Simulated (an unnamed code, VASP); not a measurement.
# Timings for MoS2: PBE, G₀W₀@PBE and more

The system is a slab of composition MoS2. A run at the G₀W₀@PBE level (3 atoms, 9×9×1 k mesh) finished in VASP, with 1 MPI rank on an Intel Xeon.

Cell: 3 atoms, edges of 3.184, 3.184 and 30.573 Å, angles of 90°, 90° and 120°. Single points with forces, stress and bands on a path, run with the unnamed code. Settings: no spin polarisation.

| Method | Basis | k mesh | Gap (eV) | Largest force (eV/Å) | Wall time | Hardware |
| --- | --- | --- | --- | --- | --- | --- |
| PBE | PAW, 420 eV | 12×12×1 | 1.59 | 0.198 | 5.4 s | 2 threads, AMD EPYC 7R13 (Zen 3) |
| r²SCAN | PAW, 500 eV | 12×12×1 | 1.67 | 0.003 | 10 s | 2 threads, AMD EPYC 7R13 (Zen 3) |
| HF | PAW, 420 eV | 6×6×1 | 5.54 | 0.460 | 1.9 min | 1 × NVIDIA H100 + 2 threads, AMD EPYC 7R13 (Zen 3) |
| HSE06 | PAW, 420 eV | 6×6×1 | 2.11 | 0.315 | 54 s | 1 × NVIDIA H100 + 2 threads, AMD EPYC 7R13 (Zen 3) |
| PBE0 | PAW, 420 eV | 6×6×1 | 2.78 | 0.309 | 73 s | 1 × NVIDIA H100 + 2 threads, AMD EPYC 7R13 (Zen 3) |

No ratio to PBE is drawn for r²SCAN, HSE06 or PBE0, since the runs differ in hardware or settings.

Another structure of this composition: 3 atoms, edges of 3.160, 3.160 and 13.000 Å, angles of 90°, 90° and 120°. Single points, computed with VASP 6.6.1. Settings: a 9×9×1 k mesh; no spin polarisation. Hardware for each run: 1 MPI rank on an Intel Xeon.

| Method | Basis | Gap (eV) | Largest force (eV/Å) | Notes |
| --- | --- | --- | --- | --- |
| PBE | PAW (Mo_sv, S), 400 eV | 1.79 | 0.283 | also forces and stress |
| G₀W₀@PBE | PAW (Mo_sv_GW, S_GW), 500 eV | 2.44 | – | 378 bands; screening to 87 eV; PRECFOCK = Fast |

The 2.44 eV of G₀W₀@PBE is a quasiparticle gap; its starting point has 1.79 eV.

Starting cell: 3 atoms, edges of 3.184, 3.184 and 30.573 Å, angles of 90°, 90° and 120°. Relaxation of the atoms and part of the cell, run with the unnamed code. Settings: plane waves to 420 eV with PAW; a 6×6×1 k mesh; no spin polarisation. HSE06 took 2.4 min on 4 threads of an Arm Neoverse V2. Result: gap 2.23 eV.

Another structure of this composition, at the start: 3 atoms, edges of 3.185, 3.185 and 26.251 Å, angles of 90°, 90° and 60°. Relaxations of the atoms and part of the cell, run with the unnamed code. Settings: a 12×12×1 k mesh; no spin polarisation. Hardware for each run: 2 threads of an Intel Xeon at 2.6 GHz (Ice Lake).

| Method | Basis | Gap (eV) | Wall time |
| --- | --- | --- | --- |
| PBE-D3(BJ) | PAW (an earlier set), 420 eV | 1.78 | 80 s |
| r²SCAN | PAW (an earlier set), 500 eV | 1.68 | 4.1 min |

No ratio is drawn from the two times, since the runs differ in settings.

Each step of the G₀W₀@PBE run was launched with `mpirun -np 1 vasp_std > vasp.out`.

Times are wall-clock times, each measured once on a host shared with other jobs, which makes it rough. Other jobs may have used the GPU too. The times of the unnamed code are those of a development build of December 2026. Gaps lie between the cell's highest filled and lowest empty level on the k mesh. Results belong to these settings; their convergence is not shown here.
